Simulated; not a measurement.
# What PBE and MP2 cost for Sn4Ge

Sn4Ge has 5 atoms, and is taken here with a charge of −1 and with spin multiplicity 4, which need not be its ground state. A run at the MP2/def2-TZVPD level (278 basis functions) finished in 29 s, on 4 threads of an Arm Neoverse V2, building on an earlier run. Every run below took under a minute.

Neighbour distances: Sn–Sn 2.97 Å, Sn–Ge 2.77 Å. Single points, run with an electronic-structure code. Settings: def2-TZVPD (278 functions); unrestricted; no search from other starts; core potential; started from an earlier run. Each run used 4 threads of an Arm Neoverse V2.

| Method | Energy (hartree) | Correlation energy (hartree) | Wall time | Notes |
| --- | --- | --- | --- | --- |
| PBE-D4 | −2934.13547 | – | 12 s |  |
| r²SCAN-D4 | −2934.74813 | – | 25 s |  |
| PBE0-D4 | −2934.20450 | – | 25 s |  |
| r²SCAN0-D4 | −2934.61337 | – | 42 s |  |
| r²SCANh-D4 | −2934.69348 | – | 41 s |  |
| MP2 | −2930.45568 | −1.52410 | 29 s | 25 frozen orbitals |

No ratio to PBE-D4 is drawn for the higher levels, because of a start from an earlier run.

The MP2 run was launched with `dft run in.yaml --threads 4 --pin off --events-out ev --progress --plain --max-ram 4787MiB`.

Each time is the wall time of a single run on a shared host, where other jobs can slow it. The program was a development build of December 2026, and later builds may differ in speed. The results hold for the settings shown, and need not be converged.
